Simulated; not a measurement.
# CH6GaInSi at 2 levels of theory: results, times and hardware

CH6GaInSi has 10 atoms, and is taken here as neutral and with spin multiplicity 1. A run at the r²SCAN-D4/def2-SVP level (120 basis functions) took 2.8 s, on 2 threads of an Intel Xeon Platinum 8375C (Ice Lake).

Neighbour distances include: In–Ga 3.19 Å, In–Si 3.07 Å, Ga–Si 2.52 Å, Ga–C 2.12 Å. No bond of normal length joins CH5GaInSi and H, which come within 2.27 Å. Single points, run with an electronic-structure code. Hardware for each run: 2 threads of an Intel Xeon Platinum 8375C (Ice Lake).

| Method | Basis | Energy (hartree) | HOMO–LUMO gap (eV) | Wall time | Notes |
| --- | --- | --- | --- | --- | --- |
| r²SCAN-D4 | def2-SVP (120 functions) | −2445.78246 | 2.03 | 2.8 s | no search from other starts; core potential |
| HF | STO-3G (65 functions) | −7910.05734 | – | 3.6 s |  |

No cost ratio is given, since the runs differ in settings.

The r²SCAN-D4/def2-SVP run was launched with `dft run input.yaml --threads 2 --pin off --max-ram 4350MiB --events-out events.jsonl --progress --plain --runs-dir runs`.

Times are wall-clock times, each measured once on a shared host, where other jobs can slow it. The times of the program are those of a development build of December 2026. Unless noted, its times include a search for a lower state from other starts. The results hold for the settings shown, and need not be converged.
